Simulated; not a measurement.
# The cost of calculations on C5H7F2O2

C5H7F2O2 (SMILES FC(F)C[C+]1OCCO1) has 16 atoms, and is taken here with a charge of +1 and with spin multiplicity 3, which need not be its ground state. A run at the CCSD(T)/def2-SVP level (161 basis functions) finished in 8.5 min, on 4 threads of an Arm Neoverse V1. Every run below took under ten minutes.

Neighbour distances: C–F 1.36 Å, C–O 1.39 to 1.41 Å, C–C 1.48 to 1.53 Å, C–H 1.10 to 1.12 Å. Single points, computed with an electronic-structure code. Settings: unrestricted. Each run used 4 threads of an Arm Neoverse V1.
- MP2 (def2-TZVPP, 377 functions; 9 frozen orbitals): 68 s; energy −543.53480 hartree, correlation energy −1.70717 hartree
- CCSD(T) (def2-SVP, 161 functions; 9 frozen orbitals): 8.5 min; energy −542.64810 hartree, correlation energy −1.47128 hartree

No ratio is drawn from the two times, since the runs differ in settings. The T1 diagnostic reaches 0.055, so coupled cluster is less dependable here than usual.

The CCSD(T)/def2-SVP run was launched with `dft run input.yaml --threads 4 --pin off --max-ram 7830MiB --events-out events.jsonl --progress --plain --runs-dir runs`.

Each time is the wall time of a single run on a shared host, where other jobs can slow it. The program was a development build of December 2026, and later builds may differ in speed. Unless noted, its times include a search for a lower state from other starts. The results hold for the settings shown, and need not be converged.
